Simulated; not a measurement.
# Si2H5O: results and run times by method

Si2H5O (SMILES [O][SiH].[SiH4]) has 8 atoms, and is taken here as neutral and with spin multiplicity 2. A run at the r²SCAN-D4/def2-SVP level (75 basis functions) took 3.3 s, on 1 thread of an Intel Xeon Platinum 8259CL (Cascade Lake). Every run below took under ten seconds.

Neighbour distances: Si–O 1.51 Å, Si–H 1.46 to 1.47 Å. No bond of normal length joins SiHO and SiH4, which come within 2.96 Å. Single points, run with an electronic-structure code. Settings: unrestricted. Hardware for each run: 1 thread of an Intel Xeon Platinum 8259CL (Cascade Lake).
- r²SCAN-D4 (def2-SVP, 75 functions; no search from other starts): 3.3 s; energy −656.79175 hartree
- HF (STO-3G, 28 functions): 0.89 s; energy −647.81871 hartree

No cost ratio is given, since the runs differ in settings.

The r²SCAN-D4/def2-SVP run was launched with `dft run input.yaml --threads 1 --pin off --max-ram 2610MiB --events-out events.jsonl --progress --plain --runs-dir runs`.

Times are wall-clock times, each measured once on a shared host, where other jobs can slow it. The times of the program are those of a development build of December 2026. Unless noted, its times include a search for a lower state from other starts. The results hold for the settings shown, and need not be converged.
